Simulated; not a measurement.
# C2H2SiSn at 2 levels of theory: results, times and hardware

C2H2SiSn (SMILES C#C[Si]#[SnH]) has 6 atoms, and is taken here as neutral and with spin multiplicity 3, which need not be its ground state. A run at the r²SCAN-D4/def2-SVP level (82 basis functions) finished in 2.8 s, on 2 threads of an Arm Neoverse V1.

Neighbour distances include: Sn–Si 2.50 Å, Si–C 1.85 Å, C–C 1.21 Å, Sn–H 1.85 Å. Single points, computed with an electronic-structure code. Settings: unrestricted. Each run used 2 threads of an Arm Neoverse V1.

| Method | Basis | Energy (hartree) | Wall time | Notes |
| --- | --- | --- | --- | --- |
| r²SCAN-D4 | def2-SVP (82 functions) | −580.92675 | 2.8 s | no search from other starts; core potential |
| HF | STO-3G (48 functions) | −6324.69246 | 2.1 s |  |

No cost ratio is given, since the runs differ in settings. ⟨S²⟩ of the unrestricted determinant reaches 2.43, against 2.00 for a pure spin state.

The r²SCAN-D4/def2-SVP run was launched with `dft run input.yaml --threads 2 --pin off --max-ram 4350MiB --events-out events.jsonl --progress --plain --runs-dir runs`.

Each time is the wall time of a single run on a shared host, where other jobs can slow it. The times of the program are those of a development build of December 2026. Unless noted, its times include a search for a lower state from other starts. Results belong to these settings; their convergence is not shown here.
